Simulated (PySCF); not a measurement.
# Timings for P2H3F2: HCTH407 and PBE0

P2H3F2 (SMILES F[PH+](F)P) has 7 atoms, and is taken here with a charge of +1 and with spin multiplicity 1. An NMR calculation at the PBE0/pcSseg-1 level (97 basis functions) needed 8.7 s in PySCF, on 1 thread of an Arm Neoverse N1. Every run below took under a minute.

Neighbour distances: P–P 2.20 Å, P–F 1.57 Å, P–H 1.40 to 1.41 Å. NMR calculations with field gradients, run with PySCF 2.14.0 (with in-house routines). Settings: pcSseg-1 (97 functions); density fitting. Hardware for each run: 1 thread of an Arm Neoverse N1.
- HCTH407 (also a triplet excitation): 12 s; mean H shielding 25.09 ppm, HOMO–LUMO gap 4.55 eV
- PBE0: 8.7 s; mean H shielding 25.24 ppm, HOMO–LUMO gap 6.55 eV

No cost ratio is given, since the runs differ in settings.

Each time is the wall time of a single run on a host shared with other jobs, which makes it rough. Results belong to these settings; their convergence is not shown here.
